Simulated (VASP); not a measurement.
# Timings for Li3IrSe3: PBE and r²SCAN

The system is a crystal of composition Li3IrSe3. A run at the r²SCAN level (7 atoms, 6×6×6 k mesh) finished in 24 min in VASP, with 1 MPI rank on an Intel Xeon.

Cell: 7 atoms, space group P4mm, edges of 4.764, 4.764 and 7.242 Å, angles of 90°, 23.48 Å³ per atom. Single points with forces and stress, run with VASP 6.6.1. Settings: a 6×6×6 k mesh; no spin polarisation.

| Method | Basis | Gap (eV) | Pressure (GPa) | Largest force (eV/Å) | Wall time | Hardware | Notes |
| --- | --- | --- | --- | --- | --- | --- | --- |
| PBE | PAW (Ir, Li_sv, Se), 750 eV | none | 0.1 | 0.024 | 5.6 min | 1 MPI rank, AMD EPYC (Zen 5) |  |
| r²SCAN | PAW (Ir, Li_sv, Se), 830 eV | none | −0.8 | 0.236 | 24 min | 1 MPI rank, Intel Xeon | also fields on a grid |

No cost ratio is given, since the runs differ in hardware and settings. The time of r²SCAN includes a first step with PBE, which took 5.1 min.

Each step of the r²SCAN run was launched with `mpirun -np 1 vasp_std > vasp.out`.

Times are wall-clock times, each measured once on a host shared with other jobs, which makes it rough. Results belong to these settings; their convergence is not shown here.
